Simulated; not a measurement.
# What HF and r²SCAN cost for C4H2F3NS

C4H2F3NS (SMILES Fc1cnsc1C(F)F) has 11 atoms, and is taken here as neutral and with spin multiplicity 1. A run at the r²SCAN-D4/def2-SVP level (140 basis functions) took 2.4 s, on 4 threads of an Arm Neoverse V1.

Neighbour distances include: N–S 1.62 Å, C–S 1.72 Å, C–F 1.33 to 1.35 Å, C–N 1.31 Å. Single points, run with an electronic-structure code. Each run used 4 threads of an Arm Neoverse V1.
- r²SCAN-D4 (def2-SVP, 140 functions; no search from other starts): 2.4 s; energy −905.28852 hartree
- HF (STO-3G, 51 functions): 0.26 s; energy −891.77327 hartree

No cost ratio is given, since the runs differ in settings.

The r²SCAN-D4/def2-SVP run was launched with `dft run input.yaml --threads 4 --pin off --max-ram 7830MiB --events-out events.jsonl --progress --plain --runs-dir runs`.

Each time is the wall time of a single run on a shared host, where other jobs can slow it. The program was a development build of December 2026, and later builds may differ in speed. Unless noted, its times include a search for a lower state from other starts. The results hold for the settings shown, and need not be converged.
